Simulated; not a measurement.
# How long does PBE0 take for CH4F3NSn?

CH4F3NSn (SMILES C[NH][Sn]([F])([F])[F]) has 10 atoms, and is taken here as neutral and with spin multiplicity 3, which need not be its ground state. A run at the PBE0/def2-SVPD level (173 basis functions) finished in 10 s, on 2 threads of an Arm Neoverse V2. Every run below took under a minute.

Neighbour distances include: Sn–F 1.91 to 1.92 Å, Sn–N 1.99 Å, C–N 1.45 Å, N–H 1.02 Å. Single point, run with an electronic-structure code. Settings: def2-SVPD (173 functions); unrestricted; core potential. PBE0 took 10 s on 2 threads of an Arm Neoverse V2. Result: energy −608.36256 hartree.

Another geometry was used too. Neighbour distances include: Sn–F 1.99 to 2.02 Å, Sn–N 2.12 Å, C–N 1.44 Å, N–H 1.02 Å. Single point, run with an electronic-structure code. Settings: def2-SVP (116 functions); unrestricted; no search from other starts; core potential. r²SCAN-D4 took 4.8 s on 2 threads of an Arm Neoverse V2. Result: energy −608.63008 hartree.

The PBE0/def2-SVPD run was launched with `dft run input.yaml --threads 2 --pin off --max-ram 5220MiB --events-out events.jsonl --progress --plain --runs-dir runs`.

Each time is the wall time of a single run on a shared host, where other jobs can slow it. The times of the program are those of a development build of December 2026. Unless noted, its times include a search for a lower state from other starts. The results hold for the settings shown, and need not be converged.
